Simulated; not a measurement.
# How long does CCSD(T) take for C6H11Al?

C6H11Al (SMILES CC[CH]1C=C[CH2][AlH]1) has 18 atoms, and is taken here as neutral and with spin multiplicity 1. A run at the CCSD(T)/def2-SVP level (157 basis functions) finished in 57 s, on 2 threads of an Intel Xeon at 2.7 GHz.

Neighbour distances: Al–C 1.97 to 1.99 Å, C–C 1.35 to 1.54 Å, Al–H 1.59 Å, C–H 1.10 to 1.11 Å. Single points, run with an electronic-structure code. Each one ran with 2 threads of an Intel Xeon at 2.7 GHz.

| Method | Basis | Energy (hartree) | Correlation energy (hartree) | Wall time | Notes |
| --- | --- | --- | --- | --- | --- |
| MP2 | def2-TZVPP (382 functions) | −476.67426 | −1.08855 | 25 s | 11 frozen orbitals |
| CCSD(T) | def2-SVP (157 functions) | −476.25579 | −1.00495 | 57 s | 11 frozen orbitals |

No cost ratio is given, since the runs differ in settings.

Another geometry was used too. Neighbour distances: Al–C 2.00 to 2.02 Å, C–C 1.33 to 1.54 Å, Al–H 1.54 Å, C–H 1.08 to 1.10 Å. Single point, computed with an electronic-structure code. Settings: def2-SVP (157 functions); no search from other starts. r²SCAN-D4 took 3.3 s on 2 threads of an Intel Xeon at 2.7 GHz. Result: energy −477.22718 hartree, HOMO–LUMO gap 4.01 eV.

The CCSD(T)/def2-SVP run was launched with `dft run input.yaml --threads 2 --pin off --max-ram 5220MiB --events-out events.jsonl --progress --plain --runs-dir runs`.

Each time is the wall time of a single run on a shared host, where other jobs can slow it. The times of the program are those of a development build of December 2026. Unless noted, its times include a search for a lower state from other starts. The results hold for the settings shown, and need not be converged.
